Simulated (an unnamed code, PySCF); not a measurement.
# What r²SCAN and MP2 cost for SiPH5O2

SiPH5O2 (SMILES O[SiH](O)P) has 9 atoms, and is taken here as neutral and with spin multiplicity 1. A run at the MP2/def2-TZVPP level (216 basis functions) took 7.5 s in the unnamed code, on 1 thread of an Intel Xeon at 2.7 GHz.

Neighbour distances include: Si–P 2.26 Å, Si–O 1.67 Å, P–H 1.43 Å, Si–H 1.49 Å. Single points, computed with the unnamed code. Each one ran with 1 thread of an Intel Xeon at 2.7 GHz.

| Method | Basis | Energy (hartree) | Correlation energy (hartree) | HOMO–LUMO gap (eV) | Dipole (D) | Wall time | Notes |
| --- | --- | --- | --- | --- | --- | --- | --- |
| PBE0 | def2-TZVPD (211 functions) | −784.08162 | – | 7.23 | 0.81 | 20 s | also forces |
| MP2 | def2-TZVPP (216 functions) | −783.27274 | −0.76255 | – | – | 7.5 s | 12 frozen orbitals |
| CCSD(T) | def2-SVP (89 functions) | −782.73118 | −0.64946 | – | – | 7.5 s | 12 frozen orbitals |

No ratio to PBE0/def2-TZVPD is drawn for MP2/def2-TZVPP or CCSD(T)/def2-SVP, since the runs differ in settings.

Another geometry was used too. Neighbour distances include: Si–P 2.24 Å, Si–O 1.66 Å, P–H 1.43 Å, Si–H 1.50 Å. NMR calculation, run with PySCF 2.14.0 (with in-house routines). Settings: pcSseg-2 (228 functions); density fitting; PBE0. Result: mean H shielding 28.60 ppm, HOMO–LUMO gap 7.43 eV.

Another geometry was used too. Neighbour distances include: Si–P 2.23 Å, Si–O 1.63 Å, P–H 1.38 Å, Si–H 1.46 Å. Single point, computed with the unnamed code. Settings: def2-SVP (89 functions); no search from other starts. r²SCAN-D4 took 2.1 s on 1 thread of an Intel Xeon at 2.7 GHz. Result: energy −783.94155 hartree, HOMO–LUMO gap 6.78 eV.

The MP2/def2-TZVPP run was launched with `dft run input.yaml --threads 1 --pin off --max-ram 2610MiB --events-out events.jsonl --progress --plain --runs-dir runs`.

Each time is the wall time of a single run on a shared host, where other jobs can slow it. The times of the unnamed code are those of a development build of December 2026. Unless noted, its times include a search for a lower state from other starts. The results hold for the settings shown, and need not be converged.
